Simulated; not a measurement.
Be2H: results and run times by method

Be2H has 3 atoms, and is taken here as neutral and with spin multiplicity 4, which need not be its ground state. A run at the full CI/aug-cc-pVDZ level (55 basis functions) needed 8.2 min, on 1 thread of an Arm Neoverse V1. Every run below took under ten minutes.

Neighbour distances: Be–Be 2.15 Å, Be–H 1.35 Å. Single points, run with an electronic-structure code.

Method    Basis                       Energy (hartree)  Correlation energy (hartree)  Dipole (D)  Wall time  Hardware                    Notes
PBE       aug-cc-pVDZ (55 functions)  −29.79660         –                             –           4.0 s      1 thread, Arm Neoverse V1   unrestricted
B97M-V    aug-cc-pVDZ (55 functions)  −29.90029         –                             –           20 s       1 thread, Arm Neoverse V1   unrestricted
r²SCAN    aug-cc-pVDZ (55 functions)  −29.85195         –                             0.23        8.0 s      1 thread, Arm Neoverse V1   unrestricted; also forces
HF        aug-cc-pVDZ (55 functions)  −29.68627         –                             –           0.30 s     1 thread, Arm Neoverse V1   unrestricted
B3LYP     aug-cc-pVDZ (55 functions)  −29.87587         –                             –           2.1 s      1 thread, Arm Neoverse V1   unrestricted
PBE0      aug-cc-pVDZ (55 functions)  −29.81153         –                             0.34        1.9 s      1 thread, Arm Neoverse V1   unrestricted; also forces
ωB97M-V   aug-cc-pVDZ (55 functions)  −29.82020         –                             0.40        8.5 s      1 thread, Arm Neoverse V1   unrestricted; also forces
B2PLYP    aug-cc-pVDZ (55 functions)  −29.81687         –                             –           2.2 s      1 thread, Arm Neoverse V1   2 frozen orbitals; unrestricted
RPA@PBE   aug-cc-pVDZ (55 functions)  −29.81278         −0.13898                      –           6.0 s      1 thread, Arm Neoverse V1   2 frozen orbitals; unrestricted
CCSD(T)   aug-cc-pVDZ (55 functions)  −29.74072         −0.05445                      –           5.5 s      1 thread, Arm Neoverse V1   2 frozen orbitals; unrestricted; also forces
CCSD(T)   def2-QZVPP (102 functions)  −29.75134         −0.06049                      –           4.3 s      4 threads, Arm Neoverse V2  2 frozen orbitals; unrestricted
CCSDT(Q)  aug-cc-pVDZ (55 functions)  −29.74120         −0.05493                      –           22 s       1 thread, Arm Neoverse V1   2 frozen orbitals; unrestricted
full CI   aug-cc-pVDZ (55 functions)  −29.74120         –                             –           8.2 min    1 thread, Arm Neoverse V1   2 frozen orbitals; restricted open-shell

No ratio to PBE/aug-cc-pVDZ is drawn for the higher levels, because of different hardware or settings or searches for a lower state. CCSDT(Q)/aug-cc-pVDZ lies 0.48 millihartree below CCSD(T)/aug-cc-pVDZ.

The full CI/aug-cc-pVDZ run was launched with:
    dft run in.yaml --threads 1 --pin off --events-out ev --progress --plain --max-ram 2393MiB

Each time is the wall time of a single run on a host shared with other jobs, which makes it rough. The program was a development build of December 2026, and later builds may differ in speed. Unless noted, its times include a search for a lower state from other starts. Results belong to these settings; their convergence is not shown here.
